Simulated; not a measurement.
What r²SCAN and CCSD(T) cost for C5H10Si2

C5H10Si2 (SMILES C[SiH]1C=CC([SiH3])=C1) has 17 atoms, and is taken here as neutral and with spin multiplicity 1. A run at the CCSD(T)/def2-SVP level (156 basis functions) needed 86 s, on 2 threads of an Intel Xeon at 2.5 GHz (Skylake/Cascade Lake).

Neighbour distances: Si–C 1.88 to 1.89 Å, C–C 1.35 to 1.50 Å, Si–H 1.49 Å, C–H 1.09 to 1.10 Å. Single points, computed with an electronic-structure code. Each one ran with 2 threads of an Intel Xeon at 2.5 GHz (Skylake/Cascade Lake).

Method   Basis                       Energy (hartree)  Correlation energy (hartree)  Wall time  Notes
MP2      def2-TZVPP (379 functions)  −774.14847        −1.05313                      55 s       15 frozen orbitals
CCSD(T)  def2-SVP (156 functions)    −773.65313        −0.97611                      86 s       15 frozen orbitals

No ratio is drawn from the two times, since the runs differ in settings.

Another geometry was used too. Neighbour distances: Si–C 1.88 to 1.90 Å, C–C 1.34 to 1.47 Å, Si–H 1.46 to 1.47 Å, C–H 1.08 to 1.09 Å. Single point, run with an electronic-structure code. Settings: def2-SVP (156 functions); no search from other starts. r²SCAN-D4 took 6.6 s on 2 threads of an Intel Xeon at 2.5 GHz (Skylake/Cascade Lake). Result: energy −775.00257 hartree, HOMO–LUMO gap 3.51 eV.

The CCSD(T)/def2-SVP run was launched with:
    dft run input.yaml --threads 2 --pin off --max-ram 5220MiB --events-out events.jsonl --progress --plain --runs-dir runs

Each time is the wall time of a single run on a host shared with other jobs, which makes it rough. The program was a development build of December 2026, and later builds may differ in speed. Unless noted, its times include a search for a lower state from other starts. Results belong to these settings; their convergence is not shown here.
